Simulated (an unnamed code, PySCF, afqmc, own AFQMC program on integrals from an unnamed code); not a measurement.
Timings for CHO: PBE, CCSD(T) and more

CHO has 3 atoms, and is taken here with a charge of +1 and with spin multiplicity 3, which need not be its ground state. A run at the CCSD(T)/def2-QZVPP level (144 basis functions) finished in 3.6 s in the unnamed code, on one NVIDIA H100 GPU and 1 thread of an AMD EPYC 7R13 (Zen 3). Every run below took under five minutes.

Neighbour distances: C–O 1.17 Å, C–H 1.12 Å. Single points, run with the unnamed code. Settings: unrestricted.

Method    Basis                       Energy (hartree)  Correlation energy (hartree)  Wall time  Hardware                                            Notes
BLYP      cc-pVDZ (33 functions)      −113.32011        –                             0.66 s     1 thread, AMD EPYC 7R13 (Zen 3)
PBE       cc-pVDZ (33 functions)      −113.21054        –                             0.43 s     1 thread, AMD EPYC 7R13 (Zen 3)
r²SCAN    cc-pVDZ (33 functions)      −113.28476        –                             0.84 s     1 thread, AMD EPYC 7R13 (Zen 3)
HF        cc-pVDZ (33 functions)      −112.81453        –                             0.19 s     1 thread, AMD EPYC 7R13 (Zen 3)
B3LYP     cc-pVDZ (33 functions)      −113.33861        –                             0.46 s     1 thread, AMD EPYC 7R13 (Zen 3)
PBE0      cc-pVDZ (33 functions)      −113.21553        –                             0.45 s     1 thread, AMD EPYC 7R13 (Zen 3)
ωB97M-V   cc-pVDZ (33 functions)      −113.30089        –                             1.4 s      1 thread, AMD EPYC 7R13 (Zen 3)
B2PLYP    cc-pVDZ (33 functions)      −113.23974        –                             0.58 s     1 thread, AMD EPYC 7R13 (Zen 3)                     2 frozen orbitals
RPA@PBE   cc-pVDZ (33 functions)      −113.18379        −0.39936                      0.79 s     1 thread, AMD EPYC 7R13 (Zen 3)                     2 frozen orbitals
CCSD(T)   cc-pVDZ (33 functions)      −113.06825        −0.25372                      1.7 s      1 thread, AMD EPYC 7R13 (Zen 3)                     2 frozen orbitals; also forces
CCSD(T)   def2-QZVPP (144 functions)  −113.19402        −0.33593                      3.6 s      1 × NVIDIA H100 + 1 thread, AMD EPYC 7R13 (Zen 3)   2 frozen orbitals
CCSDT(Q)  cc-pVDZ (33 functions)      −113.07112        −0.25658                      11 s       1 thread, AMD EPYC 7R13 (Zen 3)                     2 frozen orbitals
CCSDTQ    cc-pVDZ (33 functions)      −113.07108        −0.25655                      81 s       1 × NVIDIA H100 + 2 threads, AMD EPYC 7R13 (Zen 3)  2 frozen orbitals

No ratio to PBE/cc-pVDZ is drawn for the higher levels, because of different hardware or settings or searches for a lower state. CCSDTQ/cc-pVDZ lies 2.83 millihartree below CCSD(T)/cc-pVDZ.

The geometry is the same as above. Single point, run with afqmc (an in-house AFQMC program). Settings: cc-pVDZ (33 functions); unrestricted; 10 correlated electrons; integrals made beforehand. AFQMC/CISD (phaseless, with the CISD trial state; statistical error 0.14 millihartree). Result: energy −113.06945 hartree.

Another geometry was used too. Neighbour distances: C–O 1.09 Å, C–H 1.10 Å. Single points, run with PySCF 2.14.0. Settings: STO-3G (11 functions); unrestricted.

Method   Energy (hartree)  Correlation energy (hartree)  Notes
PBE      −111.57768        –
r²SCAN   −111.66985        –
HF       −111.23027        –
PBE0     −111.60364        –
B2PLYP   −111.57404        –                             2 frozen orbitals
MP2      −111.28584        −0.05557                      2 frozen orbitals
CISD     −111.31851        −0.08824                      2 frozen orbitals
CCSD(T)  −111.33716        −0.10689                      2 frozen orbitals
CCSDT    −111.34021        −0.10994                      2 frozen orbitals

No ratio to PBE is drawn for the higher levels, because of a very short run. CCSDT lies 3.05 millihartree below CCSD(T).

The geometry is the same as just above. Single points, computed with the unnamed code. Settings: STO-3G (11 functions); unrestricted. Hardware for each run: 1 thread of an Arm Neoverse V2.

Method   Energy (hartree)  Wall time  Notes
PBE      −111.57768        7.5 s
full CI  −111.33851        0.44 s     2 frozen orbitals

The CCSD(T)/def2-QZVPP run was launched with:
    dft run in.yaml --threads 1 --pin off --events-out ev --progress --plain --max-ram 16896MiB --backend cuda --devices 0, --max-vram 18GiB

Each time is the wall time of a single run on a host shared with other jobs, which makes it rough. Other jobs may have used the GPU too. The unnamed code was a development build of December 2026, and later builds may differ in speed. Unless noted, its times include a search for a lower state from other starts. The results hold for the settings shown, and need not be converged.
